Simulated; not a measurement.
# How long does CCSD(T) take for SiH4OCl2?

SiH4OCl2 has 8 atoms, and is taken here as neutral and with spin multiplicity 1. A run at the CCSD(T)/def2-TZVPP level (213 basis functions) took 62 s, on 4 threads of an Intel Xeon at 2.5 GHz. Every run below took under five minutes.

Neighbour distances: Si–Cl 2.21 Å, Si–O 1.86 Å, Si–H 1.47 Å, O–H 0.97 Å. The geometry need not be a minimum. Single points, computed with an electronic-structure code. Hardware for each run: 4 threads of an Intel Xeon at 2.5 GHz.

| Method | Basis | Energy (hartree) | Correlation energy (hartree) | HOMO–LUMO gap (eV) | Wall time | Notes |
| --- | --- | --- | --- | --- | --- | --- |
| LDA | def2-TZVPP (213 functions) | −1282.98102 | – | – | 2.0 s |  |
| PBE-D4 | def2-TZVPP (213 functions) | −1287.06970 | – | – | 2.9 s |  |
| B97M-V | def2-TZVPP (213 functions) | −1287.33805 | – | – | 9.0 s |  |
| r²SCAN-D4 | def2-TZVPP (213 functions) | −1287.55326 | – | – | 4.7 s |  |
| HF | STO-3G (36 functions) | −1270.98920 | – | – | 0.25 s |  |
| B3LYP-D4 | def2-TZVPP (213 functions) | −1287.73780 | – | – | 3.3 s |  |
| PBE0-D4 | def2-TZVPP (213 functions) | −1287.17450 | – | 7.55 | 4.3 s |  |
| ωB97M-V | def2-TZVPP (213 functions) | −1287.58045 | – | – | 9.0 s |  |
| B2PLYP | def2-TZVPP (213 functions) | −1287.24254 | – | – | 5.5 s | 16 frozen orbitals |
| MP2 | def2-QZVPP (387 functions) | −1286.15449 | −0.84629 | – | 22 s | 16 frozen orbitals |
| RPA@PBE | def2-TZVPP (213 functions) | −1286.48637 | −1.27128 | – | 4.7 s | 16 frozen orbitals |
| CCSD(T) | def2-TZVPP (213 functions) | −1286.12322 | −0.85375 | – | 62 s | 16 frozen orbitals |

On like hardware and at like settings, B2PLYP/def2-TZVPP took about 1.9 times as long as PBE-D4/def2-TZVPP, RPA@PBE/def2-TZVPP about 1.6 times and CCSD(T)/def2-TZVPP about 22 times. No ratio to PBE-D4/def2-TZVPP is drawn for MP2/def2-QZVPP, since the runs differ in settings.

The CCSD(T)/def2-TZVPP run was launched with `dft run in.yaml --threads 4 --pin off --events-out ev --progress --plain --max-ram 9574MiB`.

Times are wall-clock times, each measured once on a shared host, where other jobs can slow it. The program was a development build of December 2026, and later builds may differ in speed. Unless noted, its times include a search for a lower state from other starts. Results belong to these settings; their convergence is not shown here.
